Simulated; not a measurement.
# How long does CCSD(T) take for CH3ClOSn?

CH3ClOSn has 7 atoms, and is taken here as neutral and with spin multiplicity 1. A run at the CCSD(T)/def2-TZVPP level (196 basis functions) finished in 2.3 min, on 2 threads of an Arm Neoverse V1. Every run below took under five minutes.

Neighbour distances include: Sn–Cl 2.43 Å, Sn–O 2.40 Å, C–O 1.21 Å, Sn–H 1.78 Å. Single points, run with an electronic-structure code. Settings: core potential. Hardware for each run: 2 threads of an Arm Neoverse V1.

| Method | Basis | Energy (hartree) | Correlation energy (hartree) | HOMO–LUMO gap (eV) | Dipole (D) | Wall time | Notes |
| --- | --- | --- | --- | --- | --- | --- | --- |
| LDA | def2-TZVPP (196 functions) | −786.98453 | – | 1.70 | – | 1.6 s |  |
| revPBE-D4 | def2-TZVPP (196 functions) | −789.66836 | – | 1.82 | – | 2.7 s |  |
| B97M-V | def2-TZVPP (196 functions) | −789.58207 | – | 2.22 | – | 13 s |  |
| r²SCAN-D4 | def2-TZVPP (196 functions) | −789.71130 | – | 2.19 | 3.62 | 7.0 s | also forces |
| CAM-B3LYP-D4 | def2-TZVPP (196 functions) | −789.67971 | – | 6.33 | – | 4.6 s |  |
| HSE06-D4 | def2-TZVPP (196 functions) | −789.43415 | – | 3.11 | – | 4.3 s |  |
| PBE0-D4 | def2-TZVPP (196 functions) | −789.44935 | – | 3.89 | – | 4.1 s |  |
| PBE-QIDH | def2-TZVPP (196 functions) | −789.14320 | – | – | – | 8.0 s | 11 frozen orbitals |
| MP2 | def2-QZVPP (356 functions) | −788.59872 | −1.15829 | – | – | 21 s | 11 frozen orbitals |
| RPA@PBE | def2-TZVPP (196 functions) | −788.74137 | −1.38326 | – | – | 7.5 s | 11 frozen orbitals |
| CCSD(T) | def2-TZVPP (196 functions) | −788.37379 | −0.95373 | – | – | 2.3 min | 11 frozen orbitals |

At the same numerical settings on the same kind of machine, PBE-QIDH/def2-TZVPP took about 4.9 times as long as LDA/def2-TZVPP, RPA@PBE/def2-TZVPP about 4.6 times and CCSD(T)/def2-TZVPP about 85 times. No ratio to LDA/def2-TZVPP is drawn for r²SCAN-D4/def2-TZVPP or MP2/def2-QZVPP, since the runs differ in settings.

The CCSD(T)/def2-TZVPP run was launched with `dft run in.yaml --threads 2 --pin off --events-out ev --progress --plain --max-ram 4352MiB`.

Each time is the wall time of a single run on a host shared with other jobs, which makes it rough. The times of the program are those of a development build of December 2026. Unless noted, its times include a search for a lower state from other starts. The results hold for the settings shown, and need not be converged.
